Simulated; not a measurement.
# The cost of calculations on C3H6AlN

C3H6AlN (SMILES C[C]1([AlH2])C=N1) has 11 atoms, and is taken here as neutral and with spin multiplicity 1. A geometry optimisation at the PBE0-D4/def2-SVP level (104 basis functions) needed 40 s, on 2 threads of an Arm Neoverse V2.

Neighbour distances at the start include: Al–C 1.97 Å, C–N 1.37 to 1.39 Å, C–C 1.34 to 1.52 Å, Al–H 1.60 to 1.65 Å. Geometry optimisations, computed with an electronic-structure code. Settings: def2-SVP (104 functions).
- PBE-D4: 32 s on 4 threads of an Arm Neoverse V2; energy −414.45998 hartree, dipole 3.47 D
- PBE0-D4: 40 s on 2 threads of an Arm Neoverse V2; energy −414.48706 hartree, dipole 2.23 D

No cost ratio is given, since the runs differ in hardware and settings.

The PBE0-D4 run was launched with `dft run input.yaml --threads 2 --pin off --max-ram 3072MiB --backend cpu --events-out ev --progress --plain --runs-dir out`.

Times are wall-clock times, each measured once on a shared host, where other jobs can slow it. The times of the program are those of a development build of December 2026. Unless noted, its times include a search for a lower state from other starts. The results hold for the settings shown, and need not be converged.
